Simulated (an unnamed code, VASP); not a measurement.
Timings for Cd6Zn10Se10S6: HSE06 and more

The system is an interface cell of composition Cd6Zn10Se10S6. A run at the HSE06 level (32 atoms, 4×3×1 k mesh) finished in 66 s in the unnamed code, on one NVIDIA H100 GPU and 4 threads of an AMD EPYC 7R13 (Zen 3).

Cell: 32 atoms, edges of 3.983, 5.633 and 32.665 Å, angles of 90°. Single points with forces, populations and analysis of states, computed with the unnamed code. Settings: a 4×3×1 k mesh; no spin polarisation. Each one ran with one NVIDIA H100 GPU and 4 threads of an AMD EPYC 7R13 (Zen 3).

Method  Basis        Gap (eV)  Largest force (eV/Å)  Wall time  Notes
r²SCAN  PAW, 500 eV  1.60      0.073                 5.9 s
HSE06   PAW, 420 eV  2.16      0.058                 66 s       also fields on a grid

No ratio is drawn from the two times, since the runs differ in settings.

The cell is the same as above. Single point with forces and stress, run with VASP 6.6.1. Settings: plane waves to 400 eV with PAW (Cd, S, Se, Zn); a 6×4×1 k mesh; no spin polarisation; PBEsol. Result: gap 1.01 eV, largest force 0.028 eV/Å.

The HSE06 run was launched with:
    dft run in.yaml --threads 4 --pin off --max-ram 42750MiB --runs-dir r --events-out ev --progress --plain --backend cuda --devices 0, --max-vram 37GiB

Times are wall-clock times, each measured once on a shared host, where other jobs can slow it. Other jobs may have used the GPU too. The times of the unnamed code are those of a development build of December 2026. Gaps lie between the cell's highest filled and lowest empty level on the k mesh. The results hold for the settings shown, and need not be converged.
